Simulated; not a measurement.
# Timings for Zn6Te6: PBE and PBE0

Zn6Te6 has 12 atoms, and is taken here with a charge of +1 and with spin multiplicity 2. A run at the PBE0-D4/def2-TZVP level (588 basis functions) needed 13 s, on one NVIDIA H100 GPU and 2 threads of an AMD EPYC 7R13 (Zen 3), building on an earlier run. Every run below took under a minute.

Neighbour distances: Zn–Te 2.51 to 2.77 Å, Zn–Zn 2.65 to 2.96 Å. Single points, run with an electronic-structure code. Settings: def2-TZVP (588 functions); unrestricted; no search from other starts; density fitting; core potential; started from an earlier run. Each run used one NVIDIA H100 GPU and 2 threads of an AMD EPYC 7R13 (Zen 3).

| Method | Energy (hartree) | Wall time |
| --- | --- | --- |
| PBE-D4 | −12283.21594 | 9.5 s |
| PBE0-D4 | −12283.41226 | 13 s |

No ratio is drawn from the two times, because of a start from an earlier run.

The PBE0-D4 run was launched with `dft run in.yaml --threads 2 --pin off --events-out ev --progress --plain --max-ram 32768MiB --backend cuda --devices 0, --max-vram 18GiB`.

Each time is the wall time of a single run on a host shared with other jobs, which makes it rough. Other jobs may have used the GPU too. The times of the program are those of a development build of December 2026. The results hold for the settings shown, and need not be converged.
